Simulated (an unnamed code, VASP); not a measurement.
# RuSi: results and run times by method

The system is a crystal of composition RuSi. A run at the HSE06 level (8 atoms, 4×4×4 k mesh) took 1.7 min in the unnamed code, on 4 threads of an Arm Neoverse V1.

Cell: 8 atoms, space group P2_13, edges of 4.705 Å, angles of 90°, 13.02 Å³ per atom. Single points with forces and stress, run with the unnamed code. Settings: no spin polarisation.

| Method | Basis | k mesh | Gap (eV) | Pressure (GPa) | Largest force (eV/Å) | Wall time | Hardware | Notes |
| --- | --- | --- | --- | --- | --- | --- | --- | --- |
| PBE | PAW, 420 eV | 6×6×6 | 0.27 | 4.9 | 0.116 | 9.0 s | 4 threads, Arm Neoverse V1 | also bands on a path |
| r²SCAN | PAW, 500 eV | 4×4×4 | 0.30 | 0.0 | 0.005 | 6.4 s | 2 threads, Arm Neoverse V1 |  |
| HSE06 | PAW, 420 eV | 4×4×4 | 0.75 | −3.9 | 0.160 | 1.7 min | 4 threads, Arm Neoverse V1 | also bands on a path |
| HSE06 | PAW, 420 eV | 4×4×4 | 0.75 | −3.9 | 0.160 | 44 s | 1 × NVIDIA H100 + 2 threads, AMD EPYC 7R13 (Zen 3) | also bands on a path and fields on a grid |
| PBE0 | PAW, 420 eV | 4×4×4 | 1.43 | −3.9 | 0.154 | 99 s | 4 threads, Arm Neoverse V1 | also bands on a path |

No ratio to PBE is drawn for the higher levels, since the runs differ in hardware or settings.

Starting cell: 8 atoms, space group P2_13, edges of 4.736 Å, angles of 90°, 13.28 Å³ per atom. Relaxations of cell and atoms, run with VASP 6.6.1. Settings: a 6×6×6 k mesh; no spin polarisation.

| Method | Basis | Relaxed volume (Å³/atom) | Gap (eV) |
| --- | --- | --- | --- |
| LDA | PAW (Ru_pv, Si), 500 eV | 12.71 | 0.25 |
| r²SCAN | PAW (Ru_pv, Si), 550 eV | 13.05 | 0.35 |

The HSE06 (CPU) run was launched with `dft run input.yaml --threads 4 --pin off --max-ram 5529MiB --backend cpu --events-out ev --progress --plain --runs-dir out`.

Each time is the wall time of a single run on a host shared with other jobs, which makes it rough. Other jobs may have used the GPU too. The unnamed code was a development build of December 2026, and later builds may differ in speed. Gaps are read on the k mesh, which can miss the band edges. Results belong to these settings; their convergence is not shown here.
